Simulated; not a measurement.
# How long does r²SCAN take for SrAlH5?

The system is a periodic cell of composition SrAlH5. A run at the r²SCAN level (28 atoms, 6×3×6 k mesh) finished in 1.9 min, on 1 thread of an Arm Neoverse V1. Every run below took under five minutes.

Starting cell: 28 atoms, space group Pbcm, edges of 4.645, 12.524 and 5.051 Å, angles of 90°, 10.49 Å³ per atom. Relaxations of cell and atoms, computed with an electronic-structure code. Settings: plane waves to 420 eV with PAW; a 6×2×6 k mesh; no spin polarisation. Hardware for each run: 8 threads of an Intel Xeon at 2.7 GHz.

| Method | Relaxed volume (Å³/atom) | Gap (eV) | Wall time |
| --- | --- | --- | --- |
| LDA | 9.61 | 2.42 | 77 s |
| PBE-D3(BJ) | 10.01 | 2.81 | 71 s |

No cost ratio is given, because of possibly different numbers of steps.

Another cell: 28 atoms, space group Pbcm, edges of 4.623, 12.621 and 5.032 Å, angles of 90°, 10.49 Å³ per atom. Single point with forces, stress, populations and field gradients, computed with an electronic-structure code. Settings: plane waves to 500 eV with PAW; a 6×3×6 k mesh; no spin polarisation. r²SCAN took 1.9 min on 1 thread of an Arm Neoverse V1. Result: gap 3.33 eV, pressure −1.0 GPa, largest force 0.128 eV/Å.

The r²SCAN run was launched with `dft run input.yaml --threads 1 --pin off --max-ram 2560MiB --backend cpu --events-out ev --progress --plain --runs-dir out`.

Each time is the wall time of a single run on a host shared with other jobs, which makes it rough. The times of the program are those of a development build of December 2026. Gaps are read on the k mesh, which can miss the band edges. Results belong to these settings; their convergence is not shown here.
